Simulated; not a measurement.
# SiNH3S at 3 levels of theory: results, times and hardware

SiNH3S (SMILES [SiH]NS) has 6 atoms, and is taken here as neutral and with spin multiplicity 1. A run at the CCSD(T)/def2-TZVP level (123 basis functions) took 4.8 s, on 2 threads of an Arm Neoverse V2. Every run below took under ten seconds.

Neighbour distances include: N–S 1.70 Å, Si–N 1.73 Å, S–H 1.35 Å, Si–H 1.49 Å. Single points, run with an electronic-structure code. Each one ran with 2 threads of an Arm Neoverse V2.
- r²SCAN-D4 (def2-SVP, 65 functions; no search from other starts): 0.82 s; energy −743.84542 hartree, HOMO–LUMO gap 3.12 eV
- HF (STO-3G, 26 functions): 0.06 s; energy −734.20713 hartree

No cost ratio is given, since the runs differ in settings.

Another geometry was used too. Neighbour distances include: N–S 1.72 Å, Si–N 1.74 Å, S–H 1.36 Å, Si–H 1.54 Å. Single point, computed with an electronic-structure code. Settings: def2-TZVP (123 functions). CCSD(T) (11 frozen orbitals) took 4.8 s on 2 threads of an Arm Neoverse V2. Result: energy −743.20406 hartree, correlation energy −0.54223 hartree.

The CCSD(T)/def2-TZVP run was launched with `dft run input.yaml --threads 2 --pin off --max-ram 5220MiB --events-out events.jsonl --progress --plain --runs-dir runs`.

Each time is the wall time of a single run on a host shared with other jobs, which makes it rough. The program was a development build of December 2026, and later builds may differ in speed. Unless noted, its times include a search for a lower state from other starts. The results hold for the settings shown, and need not be converged.
